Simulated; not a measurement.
# CH6MoN2O2 at 4 levels of theory: results, times and hardware

CH6MoN2O2 (SMILES C[N]=[Mo]([NH2])(=[O])[OH]) has 12 atoms, and is taken here as neutral and with spin multiplicity 3, which need not be its ground state. A run at the CCSD(T)/def2-SVP level (131 basis functions) finished in 5.4 min, on 2 threads of an Arm Neoverse V2.

Neighbour distances include: Mo–O 1.68 to 1.91 Å, Mo–N 1.90 to 1.93 Å, C–N 1.39 Å, O–H 0.96 Å. Single points, computed with an electronic-structure code. Settings: unrestricted; core potential. Each run used 2 threads of an Arm Neoverse V2.

| Method | Basis | Energy (hartree) | Correlation energy (hartree) | Wall time | Notes |
| --- | --- | --- | --- | --- | --- |
| MP2 | def2-TZVPP (295 functions) | −369.26747 | −1.60041 | 47 s | 5 frozen orbitals |
| CCSD(T) | def2-SVP (131 functions) | −368.54392 | −1.27796 | 5.4 min | 5 frozen orbitals |

No cost ratio is given, since the runs differ in settings.

Another geometry was used too. Neighbour distances include: Mo–O 1.68 to 1.89 Å, Mo–N 1.73 to 1.93 Å, C–N 1.42 Å, O–H 0.96 Å. Single point, computed with an electronic-structure code. Settings: def2-SVPD (188 functions); unrestricted; core potential. PBE0 took 38 s on 2 threads of an Arm Neoverse V2. Result: energy −369.30268 hartree.

Another geometry was used too. Neighbour distances include: Mo–O 1.67 to 1.77 Å, Mo–N 1.80 to 1.96 Å, C–N 1.39 Å, O–H 0.96 Å. Single point, run with an electronic-structure code. Settings: def2-SVP (131 functions); unrestricted; no search from other starts; core potential. r²SCAN-D4 took 7.5 s on 2 threads of an Arm Neoverse V2. Result: energy −369.51899 hartree.

The CCSD(T)/def2-SVP run was launched with `dft run input.yaml --threads 2 --pin off --max-ram 6090MiB --events-out events.jsonl --progress --plain --runs-dir runs`.

Times are wall-clock times, each measured once on a host shared with other jobs, which makes it rough. The program was a development build of December 2026, and later builds may differ in speed. Unless noted, its times include a search for a lower state from other starts. Results belong to these settings; their convergence is not shown here.
